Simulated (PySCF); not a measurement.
# Timings for C5H7BF2: HCTH407 and PBE0

C5H7BF2 (SMILES C=C1CC(B(F)F)C1) has 15 atoms, and is taken here as neutral and with spin multiplicity 1. A TDDFT calculation at the PBE0/def2-SVPD level (222 basis functions) needed 37 s in PySCF, on 1 thread of an Intel Xeon Platinum 8488C (Sapphire Rapids). Every run below took under a minute.

Neighbour distances: B–F 1.32 Å, C–C 1.32 to 1.56 Å, B–C 1.57 Å, C–H 1.08 to 1.09 Å. TDDFT calculations with polarisability, run with PySCF 2.14.0 (with in-house routines). Settings: def2-SVPD (222 functions); density fitting. Each run used 1 thread of an Intel Xeon Platinum 8488C (Sapphire Rapids).
- HCTH407 (6 singlets): 45 s; lowest singlet excitation 5.24 eV, HOMO–LUMO gap 5.17 eV
- PBE0 (6 singlets and 2 triplets): 37 s; lowest singlet excitation 6.24 eV, HOMO–LUMO gap 7.26 eV

No ratio is drawn from the two times, since the runs differ in settings.

Times are wall-clock times, each measured once on a shared host, where other jobs can slow it. Results belong to these settings; their convergence is not shown here.
